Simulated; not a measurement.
# How long does r²SCAN take for SnSeS?

The system is a crystal of composition SnSeS. A run at the r²SCAN level (6 atoms, 4×8×4 k mesh) needed 76 s, on 1 thread of an Intel Xeon at 2.5 GHz (Skylake/Cascade Lake). Every run below took under five minutes.

Cell: 6 atoms, space group P2_1/m, edges of 6.549, 3.792 and 6.985 Å, angles of 90°, 89.4° and 90°, 28.91 Å³ per atom. Single points, run with an electronic-structure code. Settings: a 4×8×4 k mesh; no spin polarisation. Hardware for each run: 1 thread of an Intel Xeon at 2.5 GHz (Skylake/Cascade Lake).

| Method | Basis | Gap (eV) | Pressure (GPa) | Largest force (eV/Å) | Wall time | Notes |
| --- | --- | --- | --- | --- | --- | --- |
| PBE | PAW, 420 eV | 0.86 | – | – | 45 s | started from an earlier run; also analysis of states |
| r²SCAN | PAW, 500 eV | 1.15 | −1.8 | 0.281 | 76 s | also forces and stress |

No ratio is drawn from the two times, since the runs differ in settings.

The r²SCAN run was launched with `dft run input.yaml --threads 1 --pin off --max-ram 2560MiB --backend cpu --events-out ev --progress --plain --runs-dir out`.

Each time is the wall time of a single run on a host shared with other jobs, which makes it rough. The times of the program are those of a development build of December 2026. Gaps are read on the k mesh, which can miss the band edges. The results hold for the settings shown, and need not be converged.
